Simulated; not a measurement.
# Timings for Lu3Si2N3: PBE and r²SCAN

The system is a crystal of composition Lu3Si2N3. A run at the r²SCAN level (8 atoms, 12×12×12 k mesh) finished in 89 s, on 1 thread of an Intel Xeon 6975P-C (Granite Rapids). Every run below took under five minutes.

Cell: 8 atoms, space group I4/mmm, edges of 9.548 Å, angles of 159.3°, 159.3° and 29.5°, 13.60 Å³ per atom. Single points with forces and stress, run with an electronic-structure code. Settings: a 12×12×12 k mesh; no spin polarisation. Hardware for each run: 1 thread of an Intel Xeon 6975P-C (Granite Rapids).
- PBE (plane waves to 420 eV with PAW; also bands on a path, DOS, Bader charges, populations and fields on a grid): 2.8 min; no gap, pressure 0.0 GPa, largest force 0.002 eV/Å
- r²SCAN (plane waves to 500 eV with PAW): 89 s; no gap, pressure −2.8 GPa, largest force 0.086 eV/Å

No cost ratio is given, since the runs differ in settings.

The r²SCAN run was launched with `dft run input.yaml --threads 1 --pin off --max-ram 2560MiB --backend cpu --events-out ev --progress --plain --runs-dir out`.

Times are wall-clock times, each measured once on a host shared with other jobs, which makes it rough. The program was a development build of December 2026, and later builds may differ in speed. The results hold for the settings shown, and need not be converged.
